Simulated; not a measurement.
# The cost of calculations on Si32C31PH

The system is a supercell of composition Si32C31PH. A run at the HSE06 level (65 atoms, 1×1×1 shifted k mesh) needed 17 s, on one NVIDIA GB300 GPU and 8 threads of an Arm Neoverse V2. Every run below took under a minute.

Cell: 65 atoms, edges of 8.714 Å, angles of 90°, 10.18 Å³ per atom. Single points with forces, populations and analysis of states, computed with an electronic-structure code. Settings: a 1×1×1 shifted k mesh; no spin polarisation; symmetry off. Hardware for each run: one NVIDIA GB300 GPU and 8 threads of an Arm Neoverse V2.
- r²SCAN (plane waves to 500 eV with PAW): 4.4 s; gap 2.06 eV, largest force 0.271 eV/Å
- HSE06 (plane waves to 420 eV with PAW): 17 s; largest force 0.247 eV/Å

No ratio is drawn from the two times, since the runs differ in settings. At one k point in this cell, the results of HSE06 may be off.

The HSE06 run was launched with `dft run in.yaml --threads 8 --pin off --max-ram 76000MiB --runs-dir r --events-out ev --progress --plain --backend cuda --devices 0,`.

Each time is the wall time of a single run on a shared host, where other jobs can slow it. Other jobs may have used the GPU too. The program was a development build of December 2026, and later builds may differ in speed. Gaps lie between the cell's highest filled and lowest empty level on the k mesh. The 1×1×1 mesh is coarse, and a denser one would cost more. The results hold for the settings shown, and need not be converged.
